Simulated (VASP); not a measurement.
# Ga (Pm-3m) in VASP: settings compared

The runs below take Ga through phonons, elastic constants, with PBEsol, LDA.

All numbers are computed with VASP 6.6.1; they aren't measurements. Logs are shortened: lines on timing, memory, paths and dates and some standing lists are left out, and cuts for length are marked.

### Step 1. The crystal as given

It takes space group Pm-3m (No. 221, cubic). Conventional cell: a = 2.716 Å, b = 2.716 Å, c = 2.716 Å, α = 90.00°, β = 90.00°, γ = 90.00°. Around Ga (site symmetry m-3m) lie 6 Ga at 2.72 Å.

The cell was built by a generator and needn't be a form met in nature.

### Step 2. Phonons, PBEsol

INCAR reads:

```
SYSTEM = Ga
PREC = Accurate
ENCUT = 520
EDIFF = 1E-8
ISMEAR = -1
SIGMA = 0.05
LREAL = .False.
LASPH = .True.
NELM = 80
ALGO = Normal
ISIF = 2
LWAVE = .False.
LCHARG = .False.
GGA = PS
NBANDS = 12
IBRION = 8
NSW = 1
```

KPOINTS reads:

```
Automatic mesh
0
Gamma
  7 7 7
  0 0 0
```

POSCAR reads:

```
Ga
1.0
    2.7164800000      0.0000000000      0.0000000000
    0.0000000000      2.7164800000      0.0000000000
    0.0000000000      0.0000000000      2.7164800000
Ga
1
Direct
    0.0000000000      0.0000000000      0.0000000000
```

Potentials or basis: VASP PAW PBE potentials, release 64 (Ga_d).

On the command line:

```
$ cat potpaw_PBE.64/Ga_d/POTCAR > POTCAR
$ mpirun -np 1 vasp_std > vasp.out
```

OUTCAR:

```text
SYSTEM = Ga
   PREC = Accurate
   ENCUT = 520
   EDIFF = 1E-8
   ISMEAR = -1
   LREAL = .False.
   LASPH = .True.
   NELM = 80
   ISIF = 2
   GGA = PS
   IBRION = 8
   NSW = 1

 ion  position               nearest neighbor table
   1  0.000  0.000  0.000-

  LATTYP: Found a simple cubic cell.
 ALAT       =     2.7164800000

  Lattice vectors:

 A1 = (   2.7164800000,   0.0000000000,   0.0000000000)
 A2 = (   0.0000000000,   2.7164800000,   0.0000000000)
 A3 = (   0.0000000000,   0.0000000000,   2.7164800000)

Analysis of symmetry for initial positions (statically):
=====================================================================
 Subroutine PRICEL returns:
 Original cell was already a primitive cell.

 Routine SETGRP: Setting up the symmetry group for a
 simple cubic supercell.

 Subroutine GETGRP returns: Found 48 space group operations
 (whereof 48 operations were pure point group operations)
 out of a pool of 48 trial point group operations.

The static configuration has the point symmetry O_h .

Analysis of symmetry for dynamics (positions and initial velocities):
=====================================================================
 Subroutine PRICEL returns:
 Original cell was already a primitive cell.

 Routine SETGRP: Setting up the symmetry group for a
 simple cubic supercell.

 Subroutine GETGRP returns: Found 48 space group operations
 (whereof 48 operations were pure point group operations)
 out of a pool of 48 trial point group operations.

The dynamic configuration has the point symmetry O_h .

 Subroutine INISYM returns: Found 48 space group operations
 (whereof 48 operations are pure point group operations),
 and found     1 'primitive' translations

----------------------------------------------------------------------------------------

                                     Primitive cell

  volume of cell :      20.0456

  direct lattice vectors                    reciprocal lattice vectors
     2.716480000  0.000000000  0.000000000     0.368123454  0.000000000  0.000000000
     0.000000000  2.716480000  0.000000000     0.000000000  0.368123454  0.000000000
     0.000000000  0.000000000  2.716480000     0.000000000  0.000000000  0.368123454

  length of vectors
     2.716480000  2.716480000  2.716480000     0.368123454  0.368123454  0.368123454

  position of ions in fractional coordinates (direct lattice)
     0.000000000  0.000000000  0.000000000

  ion indices of the primitive-cell ions
   primitive index   ion index
                 1           1

----------------------------------------------------------------------------------------

 KPOINTS: Automatic mesh

Automatic generation of k-mesh.
 Grid dimensions read from file:
 generate k-points for:    7    7    7

 Generating k-lattice:

  Cartesian coordinates                     Fractional coordinates (reciprocal lattice)
     0.052589065  0.000000000  0.000000000     0.142857143  0.000000000  0.000000000
     0.000000000  0.052589065  0.000000000     0.000000000  0.142857143  0.000000000
     0.000000000  0.000000000  0.052589065     0.000000000  0.000000000  0.142857143

  Length of vectors
     0.052589065  0.052589065  0.052589065

  Shift w.r.t. Gamma in fractional coordinates (k-lattice)
     0.000000000  0.000000000  0.000000000

 Subroutine IBZKPT returns following result:
 ===========================================

 Found     20 irreducible k-points:

 Following reciprocal coordinates:
            Coordinates               Weight
  0.000000  0.000000  0.000000      1.000000
  0.142857  0.000000  0.000000      6.000000
  0.285714  0.000000  0.000000      6.000000
[... 58 lines left out ...]
  Thomas-Fermi vector in A             =   2.538314
   LORBIT       =      0    0 simple, 1 ext, 2 COOP (PROOUT), +10 PAW based schemes
   GGA     = PS    functional components
   LHFCALC =     F    Hartree Fock is set to
   AEXX    =    0.0000 exact exchange contribution
   IVDW    =     0    specifies the selected vdW correction
   LEPSILON=     F    determine dielectric tensor
   LRPA    =     F    only Hartree local field effects (RPA)
 non-spin polarized calculation
  energy-cutoff  :      520.00
  volume of cell :       20.05
 maximum number of plane-waves:       550
   NGX = 11   NGY = 11   NGZ = 11

--------------------------------------- Ionic step        1  -------------------------------------------

 number of electron      13.0000027 magnetization

 Free energy of the ion-electron system (eV)
  ---------------------------------------------------
  ext. energy  EPLUGINS =         0.00000000
  ---------------------------------------------------
  free energy    TOTEN  =        -3.25946624 eV

  energy without entropy =       -3.25167972  energy(sigma->0) =       -3.25557298

 E-fermi :   4.6524     XC(G=0): -10.7813

 val. band max:        4.6016736624   @ k =   0.4286   0.4286   0.1429
 cond. band min:       4.6963007246   @ k =   0.4286   0.4286   0.4286
 fundamental gap:      0.0946270622
 Fermi energy:         4.6523531101

 k-point     1 :       0.0000    0.0000    0.0000
  band No.  band energies     occupation
      1     -10.4681      2.00000
      2     -10.4681      2.00000
      3      -9.9502      2.00000
      4      -9.9502      2.00000
      5      -9.9502      2.00000
      6      -5.9676      2.00000
      7      13.5438      0.00000
      8      13.5438      0.00000
      9      13.5438      0.00000
     10      16.4916      0.00000
     11      16.4916      0.00000
     12      18.9003      0.00000
[... 271 lines left out ...]
 k-point    20 :       0.4286    0.4286    0.4286
  band No.  band energies     occupation
      1     -10.2755      2.00000
      2     -10.2695      2.00000
      3     -10.2695      2.00000
      4      -9.8424      2.00000
      5      -9.8424      2.00000
      6       4.6963      0.58679
      7       7.1776      0.00000
      8       7.1776      0.00000
      9       9.6307      0.00000
     10      12.7773      0.00000
     11      13.4683      0.00000
     12      13.4683      0.00000

------------------------ aborting loop because EDIFF is reached ----------------------------------------

  FORCE on cell =-STRESS in cart. coord.  units (eV):
  Direction    XX          YY          ZZ          XY          YZ          ZX
  --------------------------------------------------------------------------------------
  -------------------------------------------------------------------------------------
  Total       -0.5080356     -0.5080356     -0.5080356      0.0000000     -0.0000000      0.0000000
  in kB      -40.6055298    -40.6055298    -40.6055298      0.0000000     -0.0000000      0.0000000
  external PRESSURE =     -40.6055298 kB  Pullay stress =       0.0000000 kB

 VOLUME and BASIS-vectors are now :
 -----------------------------------------------------------------------------
  energy-cutoff  :      520.00
  volume of cell :       20.05
      direct lattice vectors                 reciprocal lattice vectors
     2.716480000  0.000000000  0.000000000     0.368123454  0.000000000  0.000000000
     0.000000000  2.716480000  0.000000000     0.000000000  0.368123454  0.000000000
     0.000000000  0.000000000  2.716480000     0.000000000  0.000000000  0.368123454

 POSITION                                       TOTAL-FORCE (eV/Angst)
 -----------------------------------------------------------------------------------
      0.00000      0.00000      0.00000         0.000000      0.000000      0.000000
 -----------------------------------------------------------------------------------
    total drift:                               -0.000000     -0.000000     -0.000000

  FREE ENERGIE OF THE ION-ELECTRON SYSTEM (eV)
  ---------------------------------------------------
  free  energy   TOTEN  =        -3.2594662420 eV

  energy  without entropy=       -3.2516797237  energy(sigma->0) =       -3.25557298

[... ionic steps 2 to 3 ...]

--------------------------------------- Ionic step        4  -------------------------------------------

 Free energy of the ion-electron system (eV)
  ---------------------------------------------------
  ---------------------------------------------------
  free energy    TOTEN  =        -0.15724308 eV

  energy without entropy =       -0.15724308

------------------------ aborting loop because EDIFF is reached ----------------------------------------

 INTERNAL STRAIN TENSOR  FOR ION    1  DIRECTION 1   (eV/Angst):
 -----------------------------------------------------------------------------
    -0.01261  0.00000  0.00000
     0.00000  0.00238  0.00000
     0.00000  0.00000  0.00238

 INTERNAL STRAIN TENSOR FOR ION    1 for displacements in x,y,z  (eV/Angst):
          X           Y           Z          XY          YZ          ZX
  --------------------------------------------------------------------------------
  x     0.00000     0.00000     0.00000     0.00000     0.00000     0.00000
  y     0.00000     0.00000     0.00000     0.00000     0.00000     0.00000
  z     0.00000     0.00000     0.00000     0.00000     0.00000     0.00000

 SECOND DERIVATIVES (NOT SYMMETRIZED)
 ------------------------------------
               1X          1Y          1Z
  1X    -0.135078    0.000000   -0.000000
  1Y    -0.000000   -0.135078    0.000000
  1Z     0.000000   -0.000000   -0.135078

 Eigenvectors and eigenvalues of the dynamical matrix
 ----------------------------------------------------

   1 f  =    0.688106 THz     4.323495 2PiTHz   22.952735 cm-1     2.845775 meV
             X         Y         Z           dx          dy          dz
      0.000000  0.000000  0.000000     0.523960   -0.851743    0.000000

   2 f  =    0.688106 THz     4.323495 2PiTHz   22.952735 cm-1     2.845775 meV
             X         Y         Z           dx          dy          dz
      0.000000  0.000000  0.000000     0.000000    0.000000    1.000000

   3 f  =    0.688106 THz     4.323495 2PiTHz   22.952735 cm-1     2.845775 meV
             X         Y         Z           dx          dy          dz
      0.000000  0.000000  0.000000    -0.851743   -0.523960    0.000000

--------------------------------------------------------------------------------------------------------

 ELASTIC MODULI CONTR FROM IONIC RELAXATION (kBar)
 Direction    XX          YY          ZZ          XY          YZ          ZX
 --------------------------------------------------------------------------------
 XX           0.0000      0.0000      0.0000      0.0000      0.0000      0.0000
 YY           0.0000      0.0000      0.0000      0.0000      0.0000      0.0000
 ZZ           0.0000      0.0000      0.0000      0.0000      0.0000      0.0000
 XY           0.0000      0.0000      0.0000      0.0000      0.0000      0.0000
 YZ           0.0000      0.0000      0.0000      0.0000      0.0000      0.0000
 ZX           0.0000      0.0000      0.0000      0.0000      0.0000      0.0000
 --------------------------------------------------------------------------------
```

It took 25 s on 1 thread of AMD EPYC 9R45 (Zen 5), shared host; peak memory 0.1 GiB.

Results:

```
Highest phonon frequency at Γ : 23 cm⁻¹
```

Phonon frequencies in cm⁻¹ (negative: imaginary):
```csv
q point,frequencies
"(0.000, 0.000, 0.000)",23 23 23
```

Caveat: the atoms weren't relaxed first, which shifts response properties; the PAW data sets were made with another functional, which shifts forces and pressure a little.

### Step 3. Elastic constants, LDA

INCAR reads:

```
PREC = Accurate ; ENCUT = 600
EDIFF = 1E-8 ; ISMEAR = -1
SIGMA = 0.05 ; LREAL = F
LASPH = T ; NELM = 60
ALGO = Normal ; ISIF = 3
LWAVE = F ; LCHARG = T
GGA = CA ; NBANDS = 12
IBRION = 6 ; NFREE = 2
POTIM = 0.015 ; NSW = 1
```

KPOINTS reads:

```
Automatic mesh
0
Gamma
  7 7 7
```

POSCAR is that of step 2.

Potentials or basis: VASP PAW LDA potentials, release 64 (Ga_d).

On the command line:

```
$ cat potpaw_LDA.64/Ga_d/POTCAR > POTCAR
$ mpirun -np 1 vasp_std > vasp.out
```

Run time: 58 s. Hardware: 1 thread of Intel Xeon Platinum 8488C (Sapphire Rapids), shared host; peak memory 0.17 GiB.

The run converged. Its results:

| Property | Result |
| --- | --- |
| Elastic constants C11, C12, C44 | 103, -15, -108 GPa |
| Voigt bulk modulus | 24 GPa |

Elastic tensor in Voigt notation (GPa, in the Cartesian axes of the cell as first typed):
```
 103  -15  -15    0    0    0
 -15  103  -15    0    0    0
 -15  -15  103    0    0    0
   0    0    0 -108    0    0
   0    0    0    0 -108    0
   0    0    0    0    0 -108
```

Clamped-ion elastic tensor (GPa):
```
 103  -15  -15    0    0    0
 -15  103  -15    0    0    0
 -15  -15  103    0    0    0
   0    0    0 -108    0    0
   0    0    0    0 -108    0
   0    0    0    0    0 -108
```

Pressure term: the cell is under a tension of 5.7 GPa (a pressure of −5.7 GPa), the mean of the first three numbers on OUTCAR's first "in kB" line. That line isn't among those quoted here. VASP's IBRION = 6 tables leave the pressure out of the nine constants of the upper-left block (C11, C12, …, C33). This is a convention, and it matters only for a stressed cell: the moduli and the test of stability need the slopes of stress against strain, which include it. So 5.7 GPa was taken from those nine, and the others, such as C44, are unchanged. That makes C11 103 GPa in place of 108, and the Voigt bulk modulus 24 GPa in place of 30.

Caveat: the cell is under stress, which shifts elastic constants; the elastic tensor has a negative eigenvalue, so either the cell is unstable as it stands or the mesh is too thin.
